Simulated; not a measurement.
Timings for Fe2: PBE, PBE0 and more

Fe2 (SMILES [Fe][Fe+]) has 2 atoms, and is taken here with a charge of +1 and with spin multiplicity 2. A run at the PBE0-D4/def2-SVP level (62 basis functions) took 2.8 min, on 4 threads of an Intel Xeon at 2.5 GHz (Skylake/Cascade Lake). Every run below took under ten minutes.

Neighbour distances: Fe–Fe 2.45 Å. Single points, run with an electronic-structure code. Settings: unrestricted. Each one ran with 4 threads of an Intel Xeon at 2.5 GHz (Skylake/Cascade Lake).

Method     Basis                    Energy (hartree)  Wall time  Notes
LDA        def2-TZVPP               −2522.18277       45 s
PBE-D4     def2-TZVPP               −2526.65631       2.8 min
r²SCAN-D4  def2-TZVPP               −2527.08308       8.5 min
B3LYP-D4   def2-TZVPP               −2527.19481       6.5 min
PBE0-D4    def2-SVP (62 functions)  −2526.31202       2.8 min
ωB97M-V    def2-TZVPP               −2526.97366       6.6 min
B2PLYP     def2-TZVPP               −2526.77143       8.0 min    10 frozen orbitals

No ratio to PBE-D4/def2-TZVPP is drawn for the higher levels, because of different settings or searches for a lower state. ⟨S²⟩ of the unrestricted determinant reaches 3.87, against 0.75 for a pure spin state.

The PBE0-D4/def2-SVP run was launched with:
    dft run input.yaml --threads 4 --pin off --max-ram 10240MiB --backend cpu --events-out ev --progress --plain --runs-dir out

Each time is the wall time of a single run on a host shared with other jobs, which makes it rough. The times of the program are those of a development build of December 2026. Unless noted, its times include a search for a lower state from other starts. The results hold for the settings shown, and need not be converged.
